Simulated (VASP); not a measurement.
# YPt3 at 3 levels of theory: results, times and hardware

The system is a crystal of composition YPt3. A run at the HSE06 level (4 atoms, 3×3×3 k mesh) took 12 min in VASP, with 1 MPI rank on an Intel Xeon Platinum 8259CL (Cascade Lake).

Starting cell: 4 atoms, space group Pm-3m, edges of 4.069 Å, angles of 90°, 16.84 Å³ per atom. Relaxations of cell and atoms, run with VASP 6.6.1. Settings: no spin polarisation.

| Method | Basis | k mesh | Relaxed volume (Å³/atom) | Gap (eV) | Wall time | Hardware |
| --- | --- | --- | --- | --- | --- | --- |
| PBE | PAW (Pt, Y_sv), 600 eV | 10×10×10 | 17.49 | none | 3.7 min | 1 MPI rank, Intel Xeon 6975P-C (Granite Rapids) |
| r²SCAN | PAW (Pt, Y_sv), 600 eV | 6×6×6 | 17.20 | none | 4.7 min | 1 MPI rank, Intel Xeon |
| r²SCAN | PAW (Pt, Y_sv), 550 eV | 8×8×8 | 17.24 | none | 8.8 min | 1 MPI rank, Intel Xeon Platinum 8275CL (Skylake/Cascade Lake) |

No ratio to PBE is drawn for r²SCAN (6×6×6 mesh) or r²SCAN (8×8×8 mesh), since the runs differ in hardware and settings. The time of r²SCAN (6×6×6 mesh) includes a first step with PBE, which took 26 s. The time of r²SCAN (8×8×8 mesh) includes a first relaxation with PBE, which took 2.0 min.

Another cell: 4 atoms, space group Pm-3m, edges of 4.103 Å, angles of 90°, 17.27 Å³ per atom. Single point, computed with VASP 6.6.1. Settings: plane waves to 400 eV with PAW (Pt, Y_sv); a 3×3×3 k mesh; no spin polarisation. HSE06 took 12 min with 1 MPI rank on an Intel Xeon Platinum 8259CL (Cascade Lake). Result: no gap, pressure −2.5 GPa.

The time of HSE06 includes a first step with PBE, which took 11 s.

Each step of the HSE06 run was launched with `mpirun -np 1 vasp_std > vasp.out`.

Times are wall-clock times, each measured once on a shared host, where other jobs can slow it. The 3×3×3 mesh is coarse, and a denser one would cost more. The results hold for the settings shown, and need not be converged.
